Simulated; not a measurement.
The cost of calculations on B16

B16 has 16 atoms, and is taken here as neutral and with spin multiplicity 3, which need not be its ground state. A run at the PBE0-D4/def2-SVP level (224 basis functions) needed 19 s, on 4 threads of an Arm Neoverse V2. Every run below took under a minute.

Neighbour distances: B–B 1.57 to 1.83 Å. Single points, computed with an electronic-structure code. Settings: def2-SVP (224 functions); unrestricted; no search from other starts. Hardware for each run: 4 threads of an Arm Neoverse V2.

Method     Energy (hartree)  Wall time  Notes
PBE-D4     −396.44908        7.0 s      started from an earlier run
r²SCAN-D4  −396.78187        18 s       started from an earlier run
PBE0-D4    −396.49530        19 s

No ratio to PBE-D4 is drawn for r²SCAN-D4 or PBE0-D4, because of different settings or a start from an earlier run.

The PBE0-D4 run was launched with:
    dft run in.yaml --threads 4 --pin off --events-out ev --progress --plain --max-ram 6963MiB

Each time is the wall time of a single run on a shared host, where other jobs can slow it. The program was a development build of December 2026, and later builds may differ in speed. Results belong to these settings; their convergence is not shown here.
